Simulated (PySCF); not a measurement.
# C6H7O2S at 2 levels of theory: results, times and hardware

C6H7O2S (SMILES COCc1ccsc1[O-]) has 16 atoms, and is taken here with a charge of −1 and with spin multiplicity 1. An NMR calculation at the PBE0/pcSseg-1 level (195 basis functions) needed 69 s in PySCF, on 1 thread of an Intel Xeon at 2.5 GHz.

Neighbour distances: C–S 1.74 to 1.85 Å, C–O 1.23 to 1.44 Å, C–C 1.35 to 1.49 Å, C–H 1.07 to 1.10 Å. NMR calculations, run with PySCF 2.14.0 (with in-house routines). Settings: density fitting.
- B3LYP (STO-3G, 56 functions; continuum solvent, chloroform; also field gradients): 16 s on 1 thread of an AMD EPYC 7571; mean C shielding 151.4 ppm, mean H shielding 30.68 ppm, HOMO–LUMO gap 5.62 eV
- PBE0 (pcSseg-1, 195 functions): 69 s on 1 thread of an Intel Xeon at 2.5 GHz; mean C shielding 81.7 ppm, mean H shielding 27.60 ppm, HOMO–LUMO gap 5.44 eV

No ratio is drawn from the two times, since the runs differ in hardware and settings.

Times are wall-clock times, each measured once on a shared host, where other jobs can slow it. The results hold for the settings shown, and need not be converged.
